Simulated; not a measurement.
# What HF and r²SCAN cost for BSiH3SF2

BSiH3SF2 (SMILES F[SiH](F)BS) has 8 atoms, and is taken here as neutral and with spin multiplicity 1. A run at the r²SCAN-D4/def2-SVP level (93 basis functions) finished in 0.60 s, on 2 threads of an AMD EPYC 9R45 (Zen 5). Every run below took under ten seconds.

Neighbour distances include: Si–F 1.61 to 1.62 Å, B–S 1.76 Å, B–Si 1.95 Å, S–H 1.33 Å. Single points, computed with an electronic-structure code. Each one ran with 2 threads of an AMD EPYC 9R45 (Zen 5).
- r²SCAN-D4 (def2-SVP, 93 functions; no search from other starts): 0.60 s; energy −913.60845 hartree
- HF (STO-3G, 36 functions): 0.10 s; energy −901.03241 hartree

No ratio is drawn from the two times, since the runs differ in settings.

The r²SCAN-D4/def2-SVP run was launched with `dft run input.yaml --threads 2 --pin off --max-ram 4350MiB --events-out events.jsonl --progress --plain --runs-dir runs`.

Each time is the wall time of a single run on a shared host, where other jobs can slow it. The program was a development build of December 2026, and later builds may differ in speed. Unless noted, its times include a search for a lower state from other starts. The results hold for the settings shown, and need not be converged.
